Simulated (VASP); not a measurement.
# What PBE and r²SCAN cost for Cu5Zn

The system is a slab of composition Cu5Zn. A run at the r²SCAN level (6 atoms, 13×9×1 k mesh) finished in 28 min in VASP, with 1 MPI rank on an AMD EPYC (Zen 5).

Cell: 6 atoms, edges of 2.529, 3.576 and 22.322 Å, angles of 90°. Single point with forces and stress, computed with VASP 6.6.1. Settings: plane waves to 580 eV with PAW (Cu, Zn); a 13×9×1 k mesh; no spin polarisation. r²SCAN took 28 min with 1 MPI rank on an AMD EPYC (Zen 5). Result: no gap, largest force 0.262 eV/Å.

The time of r²SCAN includes a first step with PBE, which took 7.3 min.

Another structure of this composition: 6 atoms, edges of 2.566, 3.630 and 22.416 Å, angles of 90°. Single point with forces, stress and fields on a grid, run with VASP 6.6.1. Settings: plane waves to 520 eV with PAW (Cu, Zn); a 16×11×1 k mesh; no spin polarisation. PBE took 13 min with 1 MPI rank on an AMD EPYC (Zen 5). Result: no gap, largest force 0.273 eV/Å.

Each step of the r²SCAN run was launched with `mpirun -np 1 vasp_std > vasp.out`.

Times are wall-clock times, each measured once on a shared host, where other jobs can slow it. The results hold for the settings shown, and need not be converged.
